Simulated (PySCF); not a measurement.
# How long does PBE0 take for C7H11N?

C7H11N (SMILES C1=CCN(C2CC2)C1) has 19 atoms, and is taken here as neutral and with spin multiplicity 1. An NMR calculation at the PBE0/pcSseg-1 level (191 basis functions) took 26 s in PySCF, on 1 thread of an Arm Neoverse V1. Every run below took under a minute.

Neighbour distances: C–N 1.42 to 1.46 Å, C–C 1.32 to 1.50 Å, C–H 1.08 to 1.10 Å. NMR calculations, computed with PySCF 2.14.0 (with in-house routines). Settings: pcSseg-1 (191 functions); density fitting. Each run used 1 thread of an Arm Neoverse V1.

| Method | Mean C shielding (ppm) | Mean H shielding (ppm) | HOMO–LUMO gap (eV) | Wall time | Notes |
| --- | --- | --- | --- | --- | --- |
| OPBE | 124.3 | 28.74 | 4.23 | 22 s | continuum solvent, chloroform |
| PBE0 | 121.7 | 28.92 | 6.49 | 26 s | also field gradients |

No cost ratio is given, since the runs differ in settings.

Each time is the wall time of a single run on a host shared with other jobs, which makes it rough. Results belong to these settings; their convergence is not shown here.
